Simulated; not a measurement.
# CH5B2N at 6 levels of theory: results, times and hardware

CH5B2N (SMILES BN1BC1) has 9 atoms, and is taken here as neutral and with spin multiplicity 1. A run at the CCSD(T)/def2-TZVPP level (194 basis functions) needed 27 s, on 2 threads of an Intel Xeon Platinum 8488C (Sapphire Rapids).

Neighbour distances include: C–N 1.49 Å, B–N 1.38 to 1.40 Å, B–C 1.54 Å, C–H 1.09 Å. Single points, computed with an electronic-structure code. Settings: def2-TZVPP (194 functions). Each one ran with 2 threads of an Intel Xeon Platinum 8488C (Sapphire Rapids).

| Method | Energy (hartree) | Correlation energy (hartree) | HOMO–LUMO gap (eV) | Wall time | Notes |
| --- | --- | --- | --- | --- | --- |
| PBE-D4 | −145.39577 | – | – | 1.7 s |  |
| r²SCAN-D4 | −145.50971 | – | – | 2.2 s |  |
| B3LYP-D4 | −145.62750 | – | – | 1.8 s |  |
| PBE0-D4 | −145.41835 | – | 6.74 | 1.6 s |  |
| ωB97M-V | −145.53280 | – | – | 4.1 s |  |
| CCSD(T) | −145.26330 | −0.62277 | – | 27 s | 4 frozen orbitals |

At the same numerical settings on the same kind of machine, r²SCAN-D4 took about 1.3 times as long as PBE-D4, ωB97M-V about 2.4 times and CCSD(T) about 16 times.

The CCSD(T) run was launched with `dft run in.yaml --threads 2 --pin off --events-out ev --progress --plain --max-ram 4352MiB`.

Times are wall-clock times, each measured once on a shared host, where other jobs can slow it. The times of the program are those of a development build of December 2026. Unless noted, its times include a search for a lower state from other starts. The results hold for the settings shown, and need not be converged.
